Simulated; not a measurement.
How long does B3LYP take for C2H7B2N?

C2H7B2N (SMILES BC1(N)BC1) has 12 atoms, and is taken here as neutral and with spin multiplicity 1. A geometry optimisation at the B3LYP-D4/6-31G* level (89 basis functions) needed 3.6 min, on 1 thread of an Intel Xeon Platinum 8488C (Sapphire Rapids).

Neighbour distances at the start include: C–N 1.44 Å, C–C 1.49 Å, B–C 1.53 to 1.68 Å, N–H 1.03 to 1.08 Å. Geometry optimisations, computed with an electronic-structure code.

Method    Basis                     Energy (hartree)  Dipole (D)  Wall time  Hardware
PBE-D4    def2-SVP (105 functions)  −184.44768        2.28        45 s       4 threads, Arm Neoverse V1
B3LYP-D4  6-31G* (89 functions)     −184.84768        3.53        3.6 min    1 thread, Intel Xeon Platinum 8488C (Sapphire Rapids)

No ratio is drawn from the two times, since the runs differ in hardware and settings.

The B3LYP-D4/6-31G* run was launched with:
    dft run input.yaml --threads 1 --pin off --max-ram 2048MiB --backend cpu --events-out ev --progress --plain --runs-dir out

Each time is the wall time of a single run on a shared host, where other jobs can slow it. The times of the program are those of a development build of December 2026. Unless noted, its times include a search for a lower state from other starts. The results hold for the settings shown, and need not be converged.
